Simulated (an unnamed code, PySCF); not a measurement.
# Timings for C6H4ClNS: CCSD(T) and more

C6H4ClNS (SMILES Clc1csc2cc[nH]c12) has 13 atoms, and is taken here as neutral and with spin multiplicity 1. A run at the CCSD(T)/def2-SVP level (154 basis functions) needed 45 s in the unnamed code, on 4 threads of an Arm Neoverse V1.

Neighbour distances include: C–Cl 1.74 Å, C–S 1.74 to 1.75 Å, C–N 1.37 to 1.38 Å, C–C 1.38 to 1.43 Å. Single points, run with the unnamed code. Hardware for each run: 4 threads of an Arm Neoverse V1.
- PBE0 (def2-SVPD, 226 functions; also forces): 9.3 s; energy −1143.10729 hartree, HOMO–LUMO gap 5.43 eV, dipole 1.91 D
- MP2 (def2-TZVPP, 357 functions; 17 frozen orbitals): 14 s; energy −1142.61438 hartree, correlation energy −1.51151 hartree
- CCSD(T) (def2-SVP, 154 functions; 17 frozen orbitals): 45 s; energy −1141.79909 hartree, correlation energy −1.30862 hartree

No ratio to PBE0/def2-SVPD is drawn for MP2/def2-TZVPP or CCSD(T)/def2-SVP, since the runs differ in settings.

Another geometry was used too. Neighbour distances include: C–Cl 1.72 Å, C–S 1.73 to 1.74 Å, C–N 1.36 Å, C–C 1.36 to 1.41 Å. NMR calculations, computed with PySCF 2.14.0 (with in-house routines). Settings: pcSseg-1 (187 functions); density fitting. Hardware for each run: 1 thread of an Arm Neoverse V1.
- revPBE (also fields on a grid): mean C shielding 63.2 ppm, mean H shielding 24.90 ppm, HOMO–LUMO gap 3.87 eV
- PBE0 (also field gradients): mean C shielding 62.3 ppm, mean H shielding 24.66 ppm, HOMO–LUMO gap 5.62 eV

Another geometry was used too. Neighbour distances include: C–Cl 1.72 Å, C–S 1.73 to 1.74 Å, C–N 1.36 to 1.37 Å, C–C 1.36 to 1.41 Å. Single point, run with the unnamed code. Settings: def2-SVP (154 functions); no search from other starts. r²SCAN-D4 took 2.6 s on 4 threads of an Arm Neoverse V1. Result: energy −1143.48424 hartree.

The CCSD(T)/def2-SVP run was launched with `dft run input.yaml --threads 4 --pin off --max-ram 7830MiB --events-out events.jsonl --progress --plain --runs-dir runs`.

Each time is the wall time of a single run on a host shared with other jobs, which makes it rough. The times of the unnamed code are those of a development build of December 2026. Unless noted, its times include a search for a lower state from other starts. The results hold for the settings shown, and need not be converged.
